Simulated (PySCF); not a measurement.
# What LDA and PBE0 cost for C4H3BCl2O

C4H3BCl2O (SMILES ClB(Cl)c1ccco1) has 11 atoms, and is taken here as neutral and with spin multiplicity 1. An NMR calculation at the PBE0/pcSseg-1 level (165 basis functions) needed 29 s in PySCF, on 1 thread of an Arm Neoverse N1. Every run below took under a minute.

Neighbour distances include: B–Cl 1.72 Å, C–O 1.33 to 1.36 Å, C–C 1.37 to 1.40 Å, B–C 1.53 Å. NMR calculations with field gradients, computed with PySCF 2.14.0 (with in-house routines). Settings: pcSseg-1 (165 functions); density fitting.
- LDA (also a triplet excitation): 16 s on 1 thread of an Intel Xeon 6975P-C (Granite Rapids); mean C shielding 35.2 ppm, mean H shielding 23.82 ppm, HOMO–LUMO gap 3.57 eV
- PBE0: 29 s on 1 thread of an Arm Neoverse N1; mean C shielding 42.1 ppm, mean H shielding 24.17 ppm, HOMO–LUMO gap 5.36 eV

No ratio is drawn from the two times, since the runs differ in hardware and settings.

Times are wall-clock times, each measured once on a host shared with other jobs, which makes it rough. The results hold for the settings shown, and need not be converged.
